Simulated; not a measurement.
# W24PS47 at 3 levels of theory: results, times and hardware

The system is a supercell of composition W24PS47. A run at the HSE06 level (72 atoms, 1×1×1 shifted k mesh) needed 66 s, on one NVIDIA H100 GPU and 4 threads of an AMD EPYC 7R13 (Zen 3), building on an earlier run. Every run below took under five minutes.

Cell: 72 atoms, edges of 10.833, 10.833 and 12.165 Å, angles of 90°, 90° and 120°, 17.17 Å³ per atom. Single points with forces, computed with an electronic-structure code. Settings: spin-polarised; total moment held. Each run used one NVIDIA H100 GPU and 4 threads of an AMD EPYC 7R13 (Zen 3).

| Method | Basis | k mesh | Gap (eV) | Largest force (eV/Å) | Net moment (μB) | Wall time | Notes |
| --- | --- | --- | --- | --- | --- | --- | --- |
| PBE | PAW (an earlier set), 420 eV | 2×2×2 shifted | none | 0.130 | 1.00 | 17 s | started from an earlier run; also populations, field gradients and analysis of states |
| r²SCAN | PAW (an earlier set), 500 eV | 2×2×2 shifted | none | 0.273 | 1.00 | 13 s |  |
| HSE06 | PAW (an earlier set), 420 eV | 1×1×1 shifted | – | 0.673 | – | 66 s | started from an earlier run; also populations, field gradients and analysis of states |

No ratio to PBE is drawn for r²SCAN or HSE06, since the runs differ in settings. At one k point in this cell, the results of HSE06 may be off.

Times are wall-clock times, each measured once on a shared host, where other jobs can slow it. Other jobs may have used the GPU too. The program was a development build of December 2026, and later builds may differ in speed. With spin, its times can include a search for a lower state. The results hold for the settings shown, and need not be converged.
